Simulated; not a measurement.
# Timings for InSi2H4O: r²SCAN, CCSD(T) and more

InSi2H4O has 8 atoms, and is taken here with a charge of +1 and with spin multiplicity 1. A run at the CCSD(T)/def2-SVP level (96 basis functions) finished in 8.7 s, on 1 thread of an Intel Xeon Platinum 8488C (Sapphire Rapids).

Neighbour distances: In–O 2.23 Å, Si–Si 2.36 Å, Si–O 1.57 Å, Si–H 1.49 Å. Single points, computed with an electronic-structure code. Settings: core potential. Each one ran with 1 thread of an Intel Xeon Platinum 8488C (Sapphire Rapids).

| Method | Basis | Energy (hartree) | Correlation energy (hartree) | HOMO–LUMO gap (eV) | Wall time | Notes |
| --- | --- | --- | --- | --- | --- | --- |
| PBE0 | def2-TZVPD (218 functions) | −846.29909 | – | 5.31 | 14 s | also forces |
| MP2 | def2-TZVPP (221 functions) | −844.90359 | −0.72172 | – | 8.7 s | 15 frozen orbitals |
| CCSD(T) | def2-SVP (96 functions) | −844.35807 | −0.48819 | – | 8.7 s | 15 frozen orbitals |

No ratio to PBE0/def2-TZVPD is drawn for MP2/def2-TZVPP or CCSD(T)/def2-SVP, since the runs differ in settings.

Another geometry was used too. Neighbour distances: In–O 2.29 Å, Si–Si 2.34 Å, Si–O 1.55 Å, Si–H 1.46 to 1.47 Å. Single point, computed with an electronic-structure code. Settings: def2-SVP (96 functions); no search from other starts; core potential. r²SCAN-D4 took 2.3 s on 1 thread of an Intel Xeon Platinum 8488C (Sapphire Rapids). Result: energy −846.29443 hartree, HOMO–LUMO gap 3.99 eV.

The CCSD(T)/def2-SVP run was launched with `dft run input.yaml --threads 1 --pin off --max-ram 2610MiB --events-out events.jsonl --progress --plain --runs-dir runs`.

Each time is the wall time of a single run on a shared host, where other jobs can slow it. The times of the program are those of a development build of December 2026. Unless noted, its times include a search for a lower state from other starts. Results belong to these settings; their convergence is not shown here.
